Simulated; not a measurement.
# How long does CCSD(T) take for C2H6FISi?

C2H6FISi (SMILES FC[SiH2]CI) has 11 atoms, and is taken here as neutral and with spin multiplicity 1. A run at the CCSD(T)/def2-TZVPP level (269 basis functions) needed 7.5 s, on one NVIDIA H100 GPU and 2 threads of an AMD EPYC 7R13 (Zen 3). Every run below took under a minute.

Neighbour distances include: C–I 2.14 Å, Si–C 1.87 to 1.89 Å, C–F 1.39 Å, Si–H 1.49 Å. Single points, computed with an electronic-structure code. Settings: core potential.

| Method | Basis | Energy (hartree) | Correlation energy (hartree) | HOMO–LUMO gap (eV) | Dipole (D) | Wall time | Hardware | Notes |
| --- | --- | --- | --- | --- | --- | --- | --- | --- |
| PBE-D4 | def2-TZVPP (269 functions) | −766.58370 | – | 4.19 | 1.20 | 4.3 s | 2 threads, AMD EPYC 7R13 (Zen 3) | also forces |
| r²SCAN-D4 | def2-TZVPP (269 functions) | −766.94556 | – | 4.67 | 1.32 | 7.0 s | 2 threads, AMD EPYC 7R13 (Zen 3) | also forces |
| B3LYP-D4 | def2-TZVPP (269 functions) | −767.08365 | – | 5.76 | 1.37 | 9.0 s | 2 threads, AMD EPYC 7R13 (Zen 3) | also forces |
| PBE0-D4 | def2-TZVPP (269 functions) | −766.65060 | – | 6.23 | – | 5.5 s | 2 threads, AMD EPYC 7R13 (Zen 3) |  |
| ωB97M-V | def2-TZVPP (269 functions) | −766.83478 | – | 10.29 | 1.35 | 19 s | 2 threads, AMD EPYC 7R13 (Zen 3) | also forces |
| B2PLYP | def2-TZVPP (269 functions) | −766.52761 | – | – | – | 10 s | 2 threads, AMD EPYC 7R13 (Zen 3) | 12 frozen orbitals |
| MP2 | def2-QZVPP (503 functions) | −765.80303 | −1.44484 | – | – | 3.6 s | 1 × NVIDIA H100 + 2 threads, AMD EPYC 7R13 (Zen 3) | 12 frozen orbitals |
| CCSD(T) | def2-TZVPP (269 functions) | −765.60550 | −1.26567 | – | – | 7.5 s | 1 × NVIDIA H100 + 2 threads, AMD EPYC 7R13 (Zen 3) | 12 frozen orbitals |

On like hardware and at like settings, r²SCAN-D4/def2-TZVPP took about 1.6 times as long as PBE-D4/def2-TZVPP, and ωB97M-V/def2-TZVPP about 4.3 times. No ratio to PBE-D4/def2-TZVPP is drawn for some of the others, since the runs differ in hardware or settings.

Neighbour distances at the start include: C–I 2.18 Å, Si–C 1.89 to 1.91 Å, C–F 1.40 Å, Si–H 1.50 to 1.51 Å. Geometry optimisation, computed with an electronic-structure code. Settings: def2-TZVP (216 functions); core potential. PBE0-D4 took 19 s on one NVIDIA H100 GPU and 2 threads of an AMD EPYC 7R13 (Zen 3). Result: energy −766.64869 hartree, dipole 1.36 D.

The CCSD(T)/def2-TZVPP run was launched with `dft run in.yaml --threads 2 --pin off --events-out ev --progress --plain --max-ram 22528MiB --backend cuda --devices 0, --max-vram 18GiB`.

Times are wall-clock times, each measured once on a host shared with other jobs, which makes it rough. Other jobs may have used the GPU too. The program was a development build of December 2026, and later builds may differ in speed. Unless noted, its times include a search for a lower state from other starts. The results hold for the settings shown, and need not be converged.
